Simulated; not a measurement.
# Timings for MgSiPH5: r²SCAN, CCSD(T) and more

MgSiPH5 (SMILES [MgH][SiH2]P) has 8 atoms, and is taken here as neutral and with spin multiplicity 1. A run at the CCSD(T)/def2-TZVP level (136 basis functions) took 18 s, on 2 threads of an Intel Xeon at 2.7 GHz. Every run below took under a minute.

Neighbour distances include: Si–P 2.27 Å, Mg–Si 2.49 Å, P–H 1.40 Å, Si–H 1.49 Å. Single points, run with an electronic-structure code. Each one ran with 2 threads of an Intel Xeon at 2.7 GHz.

| Method | Basis | Energy (hartree) | Wall time | Notes |
| --- | --- | --- | --- | --- |
| r²SCAN-D4 | def2-SVP (79 functions) | −833.54659 | 1.1 s | no search from other starts |
| HF | STO-3G (32 functions) | −822.50001 | 0.12 s |  |

No ratio is drawn from the two times, since the runs differ in settings.

Another geometry was used too. Neighbour distances include: Si–P 2.30 Å, Mg–Si 2.58 Å, P–H 1.42 Å, Si–H 1.49 to 1.50 Å. Single point, computed with an electronic-structure code. Settings: def2-TZVP (136 functions). CCSD(T) (11 frozen orbitals) took 18 s on 2 threads of an Intel Xeon at 2.7 GHz. Result: energy −832.73380 hartree, correlation energy −0.54444 hartree.

The CCSD(T)/def2-TZVP run was launched with `dft run input.yaml --threads 2 --pin off --max-ram 4350MiB --events-out events.jsonl --progress --plain --runs-dir runs`.

Times are wall-clock times, each measured once on a host shared with other jobs, which makes it rough. The times of the program are those of a development build of December 2026. Unless noted, its times include a search for a lower state from other starts. Results belong to these settings; their convergence is not shown here.
